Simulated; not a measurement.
The cost of calculations on Ag2Br

Ag2Br has 3 atoms, and is taken here as neutral and with spin multiplicity 2. A run at the CCSD(T)/def2-SVP level (94 basis functions) took 18 s, on 4 threads of an Arm Neoverse V2, building on an earlier run. Every run below took under a minute.

Neighbour distances: Ag–Ag 2.63 Å, Ag–Br 2.42 Å. Single points, computed with an electronic-structure code. Settings: unrestricted. Each one ran with 4 threads of an Arm Neoverse V2.

Method      Basis                      Energy (hartree)  Correlation energy (hartree)  Dipole (D)  Wall time  Notes
BLYP-D4     def2-TZVP (128 functions)  −2868.15656       –                             –           3.1 s      no search from other starts; core potential; started from an earlier run
PBE-D4      def2-TZVP (128 functions)  −2867.82729       –                             –           2.6 s      no search from other starts; core potential; started from an earlier run
B97M-V      def2-TZVP (128 functions)  −2867.70322       –                             –           11 s       no search from other starts; core potential; started from an earlier run
r²SCAN-D4   def2-TZVP (128 functions)  −2868.26790       –                             5.67        7.0 s      no search from other starts; core potential; started from an earlier run; also forces
HF          STO-3G (72 functions)      −12837.92031      –                             –           11 s       no search from other starts
BHLYP-D4    def2-TZVP (128 functions)  −2867.98568       –                             –           4.3 s      no search from other starts; core potential; started from an earlier run
PBE0-D4     def2-TZVP (128 functions)  −2867.87565       –                             –           5.5 s      core potential; started from an earlier run
r²SCAN0-D4  def2-TZVP (128 functions)  −2868.18581       –                             –           7.5 s      no search from other starts; core potential; started from an earlier run
MP2         def2-TZVP (128 functions)  −2865.92384       −1.21649                      –           2.1 s      9 frozen orbitals; no search from other starts; core potential; started from an earlier run
RPA@PBE     def2-TZVP (128 functions)  −2866.27832       −1.64543                      –           4.5 s      9 frozen orbitals; no search from other starts; core potential; started from an earlier run
CCSD(T)     def2-SVP (94 functions)    −2865.22014       −0.89509                      –           18 s       9 frozen orbitals; no search from other starts; core potential; started from an earlier run

No ratio to PBE-D4/def2-TZVP is drawn for the higher levels, because of different settings or a start from an earlier run. ⟨S²⟩ of the unrestricted determinant reaches 1.82, against 0.75 for a pure spin state.

The CCSD(T)/def2-SVP run was launched with:
    dft run in.yaml --threads 4 --pin off --events-out ev --progress --plain --max-ram 3916MiB

Times are wall-clock times, each measured once on a host shared with other jobs, which makes it rough. The times of the program are those of a development build of December 2026. Unless noted, its times include a search for a lower state from other starts. The results hold for the settings shown, and need not be converged.
